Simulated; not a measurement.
# How long does full CI take for BeGeH?

BeGeH has 3 atoms, and is taken here as neutral and with spin multiplicity 2. A run at the full CI/6-31G level (40 basis functions) needed 4.2 min, on 1 thread of an Intel Xeon at 2.5 GHz. Every run below took under five minutes.

Neighbour distances: Be–Ge 2.27 Å, Be–H 1.35 Å. The geometry need not be a minimum. Single points, run with an electronic-structure code.

| Method | Basis | Energy (hartree) | Correlation energy (hartree) | Wall time | Hardware | Notes |
| --- | --- | --- | --- | --- | --- | --- |
| PBE | 6-31G (40 functions) | −2091.54678 | – | 9.5 s | 1 thread, Intel Xeon at 2.5 GHz | unrestricted |
| B97M-V | 6-31G (40 functions) | −2091.52697 | – | 34 s | 1 thread, Intel Xeon at 2.5 GHz | unrestricted |
| r²SCAN | 6-31G (40 functions) | −2091.86454 | – | 12 s | 1 thread, Arm Neoverse V2 | unrestricted |
| HF | 6-31G (40 functions) | −2090.18307 | – | 16 s | 1 thread, Intel Xeon at 2.5 GHz | unrestricted |
| B3LYP | 6-31G (40 functions) | −2091.96201 | – | 5.5 s | 1 thread, Intel Xeon at 2.5 GHz | unrestricted |
| PBE0 | 6-31G (40 functions) | −2091.61462 | – | 3.9 s | 1 thread, Arm Neoverse V2 | unrestricted |
| r²SCAN0 | 6-31G (40 functions) | −2091.85691 | – | 12 s | 1 thread, Intel Xeon at 2.5 GHz | unrestricted |
| B2PLYP | 6-31G (40 functions) | −2091.45854 | – | 8.5 s | 1 thread, Intel Xeon at 2.5 GHz | 15 frozen orbitals; unrestricted |
| MP2 | 6-31G (40 functions) | −2090.22803 | −0.04497 | 2.5 s | 1 thread, Arm Neoverse V2 | 15 frozen orbitals; unrestricted; also forces |
| RPA@PBE | 6-31G (40 functions) | −2090.29916 | −0.13171 | 17 s | 1 thread, Intel Xeon at 2.5 GHz | 15 frozen orbitals; unrestricted |
| MRCISD+Q(3,3) | 6-31G (40 functions) | −2090.25174 | – | 3.0 s | 1 thread, Arm Neoverse V2 | frozen core; restricted open-shell |
| BCCD | 6-31G (40 functions) | −2090.43796 | −0.25489 | 40 s | 1 thread, Intel Xeon at 2.5 GHz | no frozen orbitals; unrestricted |
| CCSD(T) | def2-SVPD (58 functions) | −2090.36328 | −0.11226 | 57 s | 1 thread, Intel Xeon at 2.5 GHz | 15 frozen orbitals; unrestricted |
| CCSDT(Q) | 6-31G (40 functions) | −2090.25142 | −0.07174 | 17 s | 1 thread, Intel Xeon at 2.5 GHz | 15 frozen orbitals; restricted open-shell |
| full CI | 6-31G (40 functions) | −2090.25144 | – | 4.2 min | 1 thread, Intel Xeon at 2.5 GHz | 15 frozen orbitals; restricted open-shell |

No ratio to PBE/6-31G is drawn for the higher levels, because of different hardware or settings or searches for a lower state. ⟨S²⟩ of the unrestricted determinant reaches 1.29, against 0.75 for a pure spin state. The T1 diagnostic reaches 0.096, so coupled cluster is less dependable here than usual. A busy host probably lengthened the run of HF/6-31G.

The full CI/6-31G run was launched with `dft run in.yaml --threads 1 --pin off --events-out ev --progress --plain --max-ram 2393MiB`.

Each time is the wall time of a single run on a shared host, where other jobs can slow it. The program was a development build of December 2026, and later builds may differ in speed. Unless noted, its times include a search for a lower state from other starts. The results hold for the settings shown, and need not be converged.
